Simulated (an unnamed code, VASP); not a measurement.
# How long does r²SCANh take for W17InSe35?

The system is a supercell of composition W17InSe35. A run at the r²SCANh level (53 atoms, 1×1×1 k mesh) finished in 28 min in VASP, with 8 MPI ranks on an Intel Xeon Platinum 8375C (Ice Lake).

Cell: 53 atoms, edges of 9.750, 9.750 and 12.826 Å, angles of 90°, 90° and 120°, 19.92 Å³ per atom. Single points with forces, computed with the unnamed code. Settings: spin-polarised; total moment held. Hardware for each run: one NVIDIA H100 GPU and 2 threads of an AMD EPYC 7R13 (Zen 3).

| Method | Basis | k mesh | Gap (eV) | Largest force (eV/Å) | Net moment (μB) |
| --- | --- | --- | --- | --- | --- |
| PBE | PAW (an earlier set), 420 eV | 2×2×2 shifted | 0.01 | 0.620 | 1.00 |
| r²SCAN | PAW (an earlier set), 500 eV | 1×1×1 shifted | 0.31 | 0.462 | 1.00 |

Cell: 53 atoms, edges of 9.750, 9.750 and 12.826 Å, angles of 90°, 90° and 120°, 19.92 Å³ per atom. Its atoms' positions may differ from those above. Single points with forces, stress and populations, computed with VASP 6.6.1. Settings: a 1×1×1 k mesh; spin-polarised; total moment held.

| Method | Basis | Pressure (GPa) | Largest force (eV/Å) | Net moment (μB) | Wall time | Hardware | Notes |
| --- | --- | --- | --- | --- | --- | --- | --- |
| PBE | PAW (In_d, Se, W_sv), 400 eV | 7.2 | 0.057 | 1.00 | 7.3 min | 1 MPI rank, AMD EPYC (Zen 5) |  |
| r²SCANh | PAW (In_d, Se, W_sv), 440 eV | 3.6 | 0.530 | 1.00 | 28 min | 8 MPI ranks, Intel Xeon Platinum 8375C (Ice Lake) | PRECFOCK = Fast |

No ratio is drawn from the two times, since the runs differ in hardware and settings. The time of r²SCANh includes a first step with PBE, which took 3.9 min.

Each step of the r²SCANh run was launched with `mpirun -np 8 vasp_gam > vasp.out`.

Each time is the wall time of a single run on a shared host, where other jobs can slow it. The unnamed code was a development build of December 2026. Gaps lie between the cell's highest filled and lowest empty level on the k mesh. The 1×1×1 mesh is coarse, and a denser one would cost more. Some runs may not have reached the lowest state. Results belong to these settings; their convergence is not shown here.
